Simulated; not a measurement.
# MgGa11O18 at 2 levels of theory: results, times and hardware

The system is a supercell of composition MgGa11O18 with a charge of −1 per cell. A run at the r²SCANh level (30 atoms, 1×1×1 shifted k mesh) finished in 17 s, on one NVIDIA H100 GPU and 2 threads of an AMD EPYC 7R13 (Zen 3). Every run below took under a minute.

Cell: 30 atoms, edges of 9.250, 5.877 and 6.416 Å, angles of 103.3°, 103.9° and 90°, 10.96 Å³ per atom. Single points with forces, computed with an electronic-structure code. Settings: a 1×1×1 shifted k mesh; no spin polarisation. Each one ran with one NVIDIA H100 GPU and 2 threads of an AMD EPYC 7R13 (Zen 3).

| Method | Basis | Gap (eV) | Largest force (eV/Å) | Wall time |
| --- | --- | --- | --- | --- |
| PBE | PAW (an earlier set), 420 eV | 3.91 | 1.367 | 5.2 s |
| r²SCANh | PAW (an earlier set), 500 eV | 5.48 | 1.734 | 17 s |

No ratio is drawn from the two times, since the runs differ in settings. At one k point in this cell, the results of r²SCANh may be off. The forces show that the atoms are well away from equilibrium.

Times are wall-clock times, each measured once on a host shared with other jobs, which makes it rough. Other jobs may have used the GPU too. The program was a development build of December 2026, and later builds may differ in speed. Gaps lie between the cell's highest filled and lowest empty level on the k mesh. The 1×1×1 mesh is coarse, and a denser one would cost more. The results hold for the settings shown, and need not be converged.
